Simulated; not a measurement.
# How long does PBE0 take for ZrNH4Cl3?

ZrNH4Cl3 has 9 atoms, and is taken here as neutral and with spin multiplicity 1. A geometry optimisation at the PBE0/def2-SVP level (119 basis functions) took 59 s, on 4 threads of an Arm Neoverse V2.

Neighbour distances at the start: Zr–Cl 2.34 Å, Zr–N 2.13 Å, N–H 1.02 Å, H–H 0.72 Å. No bond of normal length joins ZrNH2Cl3 and H2, which come within 2.27 Å. Geometry optimisation, run with an electronic-structure code. Settings: def2-SVP (119 functions); core potential. PBE0 took 59 s on 4 threads of an Arm Neoverse V2. Result: energy −1484.05851 hartree, dipole 3.03 D.

Neighbour distances at the start: Zr–Cl 2.35 to 2.48 Å, Zr–N 2.00 Å, N–H 1.03 Å, H–H 0.72 Å. No bond of normal length joins ZrNH2Cl3 and H2, which come within 2.58 Å. Geometry optimisation, computed with an electronic-structure code. Settings: def2-SVP (119 functions); core potential. PBE took 67 s on 2 threads of an Intel Xeon at 2.5 GHz (Skylake/Cascade Lake). Result: energy −1483.96592 hartree, dipole 2.75 D.

The PBE0 run was launched with `dft run input.yaml --threads 4 --pin off --max-ram 5120MiB --backend cpu --events-out ev --progress --plain --runs-dir out`.

Each time is the wall time of a single run on a host shared with other jobs, which makes it rough. The times of the program are those of a development build of December 2026. Unless noted, its times include a search for a lower state from other starts. Results belong to these settings; their convergence is not shown here.
